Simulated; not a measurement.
# The cost of calculations on C2H7FGaN

C2H7FGaN has 12 atoms, and is taken here as neutral and with spin multiplicity 1. A run at the CCSD(T)/def2-SVP level (123 basis functions) needed 54 s, on 2 threads of an AMD EPYC (Zen 3). Every run below took under a minute.

Neighbour distances include: Ga–F 1.78 Å, Ga–N 2.32 Å, Ga–C 1.96 Å, C–N 1.50 Å. Single points, run with an electronic-structure code. Each run used 2 threads of an AMD EPYC (Zen 3).
- MP2 (def2-TZVPP, 270 functions; 13 frozen orbitals): 20 s; energy −2158.13609 hartree, correlation energy −1.05323 hartree
- CCSD(T) (def2-SVP, 123 functions; 13 frozen orbitals): 54 s; energy −2157.47498 hartree, correlation energy −0.91988 hartree

No cost ratio is given, since the runs differ in settings.

The CCSD(T)/def2-SVP run was launched with `dft run input.yaml --threads 2 --pin off --max-ram 5220MiB --events-out events.jsonl --progress --plain --runs-dir runs`.

Times are wall-clock times, each measured once on a host shared with other jobs, which makes it rough. The program was a development build of December 2026, and later builds may differ in speed. Unless noted, its times include a search for a lower state from other starts. The results hold for the settings shown, and need not be converged.
